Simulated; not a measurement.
What PBE and CCSD(T) cost for C2H4FN

C2H4FN has 8 atoms, and is taken here with a charge of +1 and with spin multiplicity 2. A run at the CCSD(T)/def2-TZVPP level (180 basis functions) finished in 13 min, on 2 threads of an Arm Neoverse V2.

Neighbour distances include: C–F 1.37 Å, C–N 1.26 Å, C–C 1.50 Å, N–H 1.02 Å. Single points, computed with an electronic-structure code. Settings: unrestricted. Each one ran with 2 threads of an Arm Neoverse V2.

Method     Basis                       Energy (hartree)  Correlation energy (hartree)  Wall time  Notes
PBE-D4     def2-TZVPP (180 functions)  −232.64737        –                             6.0 s
r²SCAN-D4  def2-TZVPP (180 functions)  −232.78556        –                             12 s
B3LYP-D4   def2-TZVPP (180 functions)  −232.90901        –                             5.5 s
PBE0-D4    def2-TZVPP (180 functions)  −232.64870        –                             5.5 s
ωB97M-V    def2-TZVPP (180 functions)  −232.81374        –                             20 s
B2PLYP     def2-TZVPP (180 functions)  −232.73023        –                             9.0 s      4 frozen orbitals
MP2        def2-QZVPP (348 functions)  −232.46816        −0.77496                      50 s       4 frozen orbitals
CCSD(T)    def2-TZVPP (180 functions)  −232.46895        −0.78601                      13 min     4 frozen orbitals

No ratio to PBE-D4/def2-TZVPP is drawn for the higher levels, because of different settings or searches for a lower state.

The CCSD(T)/def2-TZVPP run was launched with:
    dft run in.yaml --threads 2 --pin off --events-out ev --progress --plain --max-ram 4352MiB

Times are wall-clock times, each measured once on a host shared with other jobs, which makes it rough. The program was a development build of December 2026, and later builds may differ in speed. Unless noted, its times include a search for a lower state from other starts. The results hold for the settings shown, and need not be converged.
